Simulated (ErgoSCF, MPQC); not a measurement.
# The cost of calculations on SbF2

SbF2 (SMILES [F][Sb][F]) has 3 atoms, and is taken here as neutral and with spin multiplicity 2. A run at the BHLYP/STO-3G level (37 basis functions) took 3.3 s in MPQC, on 1 thread of an Arm Neoverse V2, building on an earlier run. Every run below took under ten seconds.

Neighbour distances: Sb–F 2.01 Å. Single points with forces, run with MPQC 2.3.1. Settings: started from an earlier run. Each one ran with 1 thread of an Arm Neoverse V2.

| Method | Basis | Energy (hartree) | Wall time | Notes |
| --- | --- | --- | --- | --- |
| HF | 3-21G (49 functions) | −6483.49397 | 2.2 s | unrestricted |
| BHLYP | STO-3G (37 functions) | −6450.31114 | 3.3 s | restricted open-shell |

No cost ratio is given, since the runs differ in settings.

The geometry is the same as above. Single point, computed with ErgoSCF 3.8. Settings: STO-3G (37 functions); unrestricted. KT1 took 7.2 s on 1 thread of an Arm Neoverse V2. Result: energy −6459.86750 hartree, dipole 0.13 D.

The BHLYP/STO-3G run was launched with `mpqc -o mol.out mol.in`.

Each time is the wall time of a single run on a host shared with other jobs, which makes it rough. The results hold for the settings shown, and need not be converged.
